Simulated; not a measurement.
# The cost of calculations on Si2HOF2

Si2HOF2 (SMILES [O-][Si](F)(F)[SiH]) has 6 atoms, and is taken here with a charge of −1 and with spin multiplicity 1. A run at the r²SCAN-D4/def2-SVPD level (125 basis functions) finished in 1.1 s, on 2 threads of an Intel Xeon 6975P-C (Granite Rapids). Every run below took under ten seconds.

Neighbour distances: Si–Si 2.27 Å, Si–F 1.67 Å, Si–O 1.53 Å, Si–H 1.53 Å. Single points, computed with an electronic-structure code. Each one ran with 2 threads of an Intel Xeon 6975P-C (Granite Rapids).
- r²SCAN-D4 (def2-SVPD, 125 functions; no search from other starts): 1.1 s; energy −854.10485 hartree, HOMO–LUMO gap 1.09 eV
- HF (STO-3G, 34 functions): 0.10 s; energy −841.45739 hartree

No cost ratio is given, since the runs differ in settings.

The r²SCAN-D4/def2-SVPD run was launched with `dft run input.yaml --threads 2 --pin off --max-ram 4350MiB --events-out events.jsonl --progress --plain --runs-dir runs`.

Each time is the wall time of a single run on a shared host, where other jobs can slow it. The program was a development build of December 2026, and later builds may differ in speed. Unless noted, its times include a search for a lower state from other starts. Results belong to these settings; their convergence is not shown here.
